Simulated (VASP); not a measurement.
# What PBE and r²SCAN cost for I

The system is a crystal of composition I. A relaxation of cell and atoms at the r²SCAN level (1 atom, 15×15×15 k mesh) needed 9.5 min in VASP, with 1 MPI rank on an Intel Xeon Platinum 8481C (Sapphire Rapids).

Starting cell: 1 atom, space group Fm-3m, edges of 3.592 Å, angles of 60°, 32.77 Å³ per atom. Relaxations of cell and atoms, computed with VASP 6.6.1. Settings: no spin polarisation.

| Method | Basis | k mesh | Relaxed volume (Å³/atom) | Gap (eV) | Wall time | Hardware |
| --- | --- | --- | --- | --- | --- | --- |
| PBE | PAW (I), 500 eV | 16×16×16 | 34.96 | none | 44 s | 1 MPI rank, Intel Xeon (Emerald Rapids) |
| r²SCAN | PAW (I), 550 eV | 15×15×15 | 35.27 | none | 9.5 min | 1 MPI rank, Intel Xeon Platinum 8481C (Sapphire Rapids) |

No cost ratio is given, since the runs differ in hardware and settings. The time of r²SCAN includes a first relaxation with PBE, which took 1.7 min.

Each step of the r²SCAN run was launched with `mpirun -np 1 vasp_std > vasp.out`.

Each time is the wall time of a single run on a host shared with other jobs, which makes it rough. Results belong to these settings; their convergence is not shown here.
